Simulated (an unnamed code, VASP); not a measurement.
# InSb3 at 2 levels of theory: results, times and hardware

The system is a crystal of composition InSb3. A relaxation of cell and atoms at the r²SCAN level (8 atoms, 3×3×3 k mesh) took 2.7 min in the unnamed code, on 2 threads of an AMD EPYC (Zen 3).

Starting cell: 8 atoms, space group R-3m, edges of 6.214 Å, angles of 86.1°, 29.80 Å³ per atom. Relaxation of cell and atoms, run with the unnamed code. Settings: plane waves to 500 eV with PAW; a 3×3×3 k mesh; no spin polarisation. r²SCAN took 2.7 min on 2 threads of an AMD EPYC (Zen 3). Result: relaxed volume 28.89 Å³/atom, no gap.

Starting cell: 8 atoms, edges of 6.070 Å, angles of 89.5°, 27.95 Å³ per atom. Relaxation of cell and atoms, run with VASP 6.6.1. Settings: plane waves to 600 eV with PAW (In_d, Sb); a 6×6×6 k mesh; no spin polarisation; PBEsol. Result: relaxed volume 28.64 Å³/atom, no gap.

The r²SCAN run was launched with `dft run input.yaml --threads 2 --pin off --max-ram 5120MiB --backend cpu --events-out ev --progress --plain --runs-dir out`.

Each time is the wall time of a single run on a host shared with other jobs, which makes it rough. The times of the unnamed code are those of a development build of December 2026. The results hold for the settings shown, and need not be converged.
